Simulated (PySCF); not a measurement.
# What revPBE and PBE0 cost for C9H16O2

C9H16O2 (SMILES CC(=O)C(C)CC(C)C(C)=O) has 27 atoms, and is taken here as neutral and with spin multiplicity 1. An NMR calculation at the PBE0/pcSseg-1 level (267 basis functions) needed 62 s in PySCF, on 1 thread of an Arm Neoverse V2. Every run below took under five minutes.

Neighbour distances: C–O 1.21 Å, C–C 1.51 to 1.53 Å, C–H 1.09 Å. NMR calculations, computed with PySCF 2.14.0 (with in-house routines). Settings: density fitting. Each one ran with 1 thread of an Arm Neoverse V2.

| Method | Basis | Mean C shielding (ppm) | Mean H shielding (ppm) | HOMO–LUMO gap (eV) | Wall time |
| --- | --- | --- | --- | --- | --- |
| revPBE | def2-SVP (234 functions) | 120.5 | 30.20 | 3.90 | 46 s |
| PBE0 | pcSseg-1 (267 functions) | 111.1 | 30.01 | 6.61 | 62 s |

No cost ratio is given, since the runs differ in settings.

Times are wall-clock times, each measured once on a host shared with other jobs, which makes it rough. The results hold for the settings shown, and need not be converged.
